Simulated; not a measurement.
# The cost of calculations on C4H6F2S

C4H6F2S (SMILES FC1CC(F)C1S) has 13 atoms, and is taken here as neutral and with spin multiplicity 1. A run at the r²SCAN-D4/def2-SVP level (132 basis functions) needed 1.8 s, on 4 threads of an Arm Neoverse V1.

Neighbour distances include: C–S 1.81 Å, C–F 1.37 Å, C–C 1.54 to 1.55 Å, S–H 1.33 Å. Single points, computed with an electronic-structure code. Each one ran with 4 threads of an Arm Neoverse V1.

| Method | Basis | Energy (hartree) | Wall time | Notes |
| --- | --- | --- | --- | --- |
| r²SCAN-D4 | def2-SVP (132 functions) | −753.27714 | 1.8 s | no search from other starts |
| HF | STO-3G (45 functions) | −742.35172 | 0.18 s |  |

No cost ratio is given, since the runs differ in settings.

The r²SCAN-D4/def2-SVP run was launched with `dft run input.yaml --threads 4 --pin off --max-ram 7830MiB --events-out events.jsonl --progress --plain --runs-dir runs`.

Each time is the wall time of a single run on a host shared with other jobs, which makes it rough. The program was a development build of December 2026, and later builds may differ in speed. Unless noted, its times include a search for a lower state from other starts. Results belong to these settings; their convergence is not shown here.
